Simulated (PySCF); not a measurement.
# C3H2HoN3OS3 at 2 levels of theory: results, times and hardware

C3H2HoN3OS3 has 13 atoms, and is taken here as neutral and with spin multiplicity 1. A run at the TPSSh level (195 basis functions) took 37 s in PySCF, on 4 threads of an Intel Xeon Platinum 8259CL (Cascade Lake), building on an earlier run. Every run below took under a minute.

Neighbour distances include: Ho–O 2.36 Å, Ho–N 2.19 Å, C–S 1.58 Å, C–N 1.20 Å. Single points with forces, computed with PySCF 2.14.0. Settings: Ho lcecp-1-SVP with ECP56, N def2-SVP, C def2-SVP, S def2-SVP, O def2-SVP, H def2-SVP (195 functions); density fitting; 10 f electrons in the core, outside the multiplicity; started from an earlier run. Hardware for each run: 4 threads of an Intel Xeon Platinum 8259CL (Cascade Lake).
- r²SCAN: 32 s; energy −1586.58256 hartree, HOMO–LUMO gap 4.06 eV, dipole 6.68 D
- TPSSh: 37 s; energy −1586.88157 hartree, HOMO–LUMO gap 4.47 eV, dipole 6.71 D

No ratio is drawn from the two times, because of a start from an earlier run.

The TPSSh run was launched with `OMP_NUM_THREADS=4 python run.py`.

Times are wall-clock times, each measured once on a host shared with other jobs, which makes it rough. The results hold for the settings shown, and need not be converged.
